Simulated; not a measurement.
CTi: results and run times by method

CTi has 2 atoms, and is taken here as neutral and with spin multiplicity 5, which need not be its ground state. A run at the B2PLYP/def2-QZVPP level (150 basis functions) finished in 7.0 s, on one NVIDIA H100 GPU and 2 threads of an AMD EPYC 7R13 (Zen 3). Every run below took under a minute.

Neighbour distances: Ti–C 1.81 Å. Single points, computed with an electronic-structure code.

Method   Basis                       Energy (hartree)  Correlation energy (hartree)  Wall time  Hardware                                            Notes
BLYP     def2-QZVPP (150 functions)  −887.37668        –                             5.5 s      1 × NVIDIA H100 + 2 threads, AMD EPYC 7R13 (Zen 3)  unrestricted
PBE      def2-QZVPP (150 functions)  −887.08276        –                             6.0 s      1 × NVIDIA H100 + 2 threads, AMD EPYC 7R13 (Zen 3)  unrestricted
B97M-V   def2-QZVPP (150 functions)  −887.14056        –                             12 s       1 × NVIDIA H100 + 2 threads, AMD EPYC 7R13 (Zen 3)  unrestricted
r²SCAN   def2-QZVPP (150 functions)  −887.30074        –                             6.5 s      1 × NVIDIA H100 + 2 threads, AMD EPYC 7R13 (Zen 3)  unrestricted
HF       def2-QZVPP (150 functions)  −886.12937        –                             50 s       1 thread, AMD EPYC 7R13 (Zen 3)                     unrestricted
B3LYP    def2-QZVPP (150 functions)  −887.36469        –                             2.6 s      1 × NVIDIA H100 + 2 threads, AMD EPYC 7R13 (Zen 3)  unrestricted
PBE0     def2-QZVPP (150 functions)  −887.09608        –                             3.9 s      1 × NVIDIA H100 + 2 threads, AMD EPYC 7R13 (Zen 3)  unrestricted
ωB97M-V  def2-QZVPP (150 functions)  −887.26272        –                             7.0 s      1 × NVIDIA H100 + 2 threads, AMD EPYC 7R13 (Zen 3)  unrestricted
B2PLYP   def2-QZVPP (150 functions)  −887.06205        –                             7.0 s      1 × NVIDIA H100 + 2 threads, AMD EPYC 7R13 (Zen 3)  10 frozen orbitals; unrestricted
RPA@PBE  def2-SVP (45 functions)     −886.22478        −0.33177                      15 s       1 thread, Arm Neoverse V2                           10 frozen orbitals; unrestricted
BCCD(T)  STO-3G (23 functions)       −877.02787        −0.14380                      4.8 s      1 thread, Arm Neoverse V2                           no frozen orbitals; restricted open-shell; also forces

No ratio to PBE/def2-QZVPP is drawn for the higher levels, because of different hardware or settings or searches for a lower state. ⟨S²⟩ of the unrestricted determinant reaches 6.79, against 6.00 for a pure spin state.

The B2PLYP/def2-QZVPP run was launched with:
    dft run in.yaml --threads 2 --pin off --events-out ev --progress --plain --max-ram 23808MiB --backend cuda --devices 0, --max-vram 18GiB

Times are wall-clock times, each measured once on a shared host, where other jobs can slow it. Other jobs may have used the GPU too. The program was a development build of December 2026, and later builds may differ in speed. Unless noted, its times include a search for a lower state from other starts. The results hold for the settings shown, and need not be converged.
